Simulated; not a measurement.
# Timings for Cu3Sn3: PBE, PBE-QIDH and more

Cu3Sn3 has 6 atoms, and is taken here with a charge of +1 and with spin multiplicity 1. A run at the PBE-QIDH/def2-TZVP level (285 basis functions) finished in 22 s, on 4 threads of an Intel Xeon at 2.6 GHz, building on an earlier run.

Neighbour distances: Sn–Sn 2.99 Å, Cu–Sn 2.60 to 2.84 Å, Cu–Cu 2.48 Å. Single points, run with an electronic-structure code. Settings: def2-TZVP (285 functions); no search from other starts; core potential. Hardware for each run: 4 threads of an Intel Xeon at 2.6 GHz.

| Method | Energy (hartree) | HOMO–LUMO gap (eV) | Wall time | Notes |
| --- | --- | --- | --- | --- |
| PBE-D4 | −5563.75062 | 0.26 | 5.5 s | started from an earlier run |
| PBE0-D4 | −5563.72554 | 1.58 | 16 s |  |
| PBE-QIDH | −5562.25954 | – | 22 s | 39 frozen orbitals; started from an earlier run |

No ratio to PBE-D4 is drawn for PBE0-D4 or PBE-QIDH, because of different settings or a start from an earlier run.

The PBE-QIDH run was launched with `dft run in.yaml --threads 4 --pin off --events-out ev --progress --plain --max-ram 4787MiB`.

Times are wall-clock times, each measured once on a shared host, where other jobs can slow it. The program was a development build of December 2026, and later builds may differ in speed. Results belong to these settings; their convergence is not shown here.
